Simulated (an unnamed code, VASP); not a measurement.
# What HSE06 cost for Si23HO47

The system is a supercell of composition Si23HO47. A run at the HSE06 level (71 atoms, 1×1×1 shifted k mesh) took 49 s in the unnamed code, on one NVIDIA GB300 GPU and 8 threads of an Arm Neoverse V2.

Cell: 71 atoms, edges of 9.902, 9.902 and 10.886 Å, angles of 90°, 90° and 120°, 13.02 Å³ per atom. Single point with forces, populations and analysis of states, computed with the unnamed code. Settings: plane waves to 420 eV with PAW; a 1×1×1 shifted k mesh; spin-polarised; symmetry off. HSE06 took 49 s on one NVIDIA GB300 GPU and 8 threads of an Arm Neoverse V2. Result: gap 2.64 eV, largest force 1.288 eV/Å, net moment 3.00 μB.

The forces show that the atoms are well away from equilibrium.

Cell: 71 atoms, edges of 9.902, 9.902 and 10.886 Å, angles of 90°, 90° and 120°, 13.02 Å³ per atom. Its atoms' positions may differ from those above. Single point with forces, stress and populations, computed with VASP 6.6.1. Settings: plane waves to 520 eV with PAW (H, O, Si); a 1×1×1 shifted k mesh; spin-polarised; symmetry off; total moment held; PBEsol with 4 MPI ranks on an AMD EPYC 7R13 (Zen 3). Result: pressure 0.3 GPa, largest force 1.103 eV/Å, net moment 1.00 μB.

The forces show that the atoms are well away from equilibrium.

The HSE06 run was launched with `dft run in.yaml --threads 8 --pin off --max-ram 118750MiB --runs-dir r --events-out ev --progress --plain --backend cuda --devices 0,`.

Times are wall-clock times, each measured once on a shared host, where other jobs can slow it. Other jobs may have used the GPU too. The unnamed code was a development build of December 2026, and later builds may differ in speed. With spin, its times can include a search for a lower state. Gaps lie between the cell's highest filled and lowest empty level on the k mesh. The 1×1×1 mesh is coarse, and a denser one would cost more. The results hold for the settings shown, and need not be converged.
